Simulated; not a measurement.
# CH3AlGaSi at 2 levels of theory: results, times and hardware

CH3AlGaSi has 7 atoms, and is taken here as neutral and with spin multiplicity 2. A run at the r²SCAN-D4/def2-SVP level (97 basis functions) needed 3.6 s, on 2 threads of an Intel Xeon Platinum 8375C (Ice Lake).

Neighbour distances include: Ga–Si 2.65 Å, Ga–Al 3.00 Å, Al–Si 2.57 Å, Si–C 1.82 Å. Single points, run with an electronic-structure code. Settings: unrestricted. Hardware for each run: 2 threads of an Intel Xeon Platinum 8375C (Ice Lake).

| Method | Basis | Energy (hartree) | Wall time | Notes |
| --- | --- | --- | --- | --- |
| r²SCAN-D4 | def2-SVP (97 functions) | −2496.05600 | 3.6 s | no search from other starts |
| HF | STO-3G (44 functions) | −2464.59747 | 12 s |  |

No ratio is drawn from the two times, since the runs differ in settings. ⟨S²⟩ of the unrestricted determinant reaches 2.38, against 0.75 for a pure spin state.

The r²SCAN-D4/def2-SVP run was launched with `dft run input.yaml --threads 2 --pin off --max-ram 4350MiB --events-out events.jsonl --progress --plain --runs-dir runs`.

Each time is the wall time of a single run on a shared host, where other jobs can slow it. The times of the program are those of a development build of December 2026. Unless noted, its times include a search for a lower state from other starts. The results hold for the settings shown, and need not be converged.
